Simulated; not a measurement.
# How long does r²SCAN take for SnSi2H2ClF?

SnSi2H2ClF (SMILES F[Si](Cl)=[Sn]=[SiH2]) has 7 atoms, and is taken here as neutral and with spin multiplicity 1. A run at the r²SCAN-D4/def2-SVP level (104 basis functions) needed 2.1 s, on 2 threads of an Intel Xeon Platinum 8259CL (Cascade Lake). Every run below took under ten seconds.

Neighbour distances: Sn–Si 2.44 to 2.45 Å, Si–Cl 2.01 Å, Si–F 1.62 Å, Si–H 1.47 Å. Single points, run with an electronic-structure code. Each one ran with 2 threads of an Intel Xeon Platinum 8259CL (Cascade Lake).
- r²SCAN-D4 (def2-SVP, 104 functions; no search from other starts; core potential): 2.1 s; energy −1354.13895 hartree, HOMO–LUMO gap 1.85 eV
- HF (STO-3G, 61 functions): 1.4 s; energy −7088.23523 hartree

No ratio is drawn from the two times, since the runs differ in settings.

The r²SCAN-D4/def2-SVP run was launched with `dft run input.yaml --threads 2 --pin off --max-ram 4350MiB --events-out events.jsonl --progress --plain --runs-dir runs`.

Each time is the wall time of a single run on a shared host, where other jobs can slow it. The times of the program are those of a development build of December 2026. Unless noted, its times include a search for a lower state from other starts. Results belong to these settings; their convergence is not shown here.
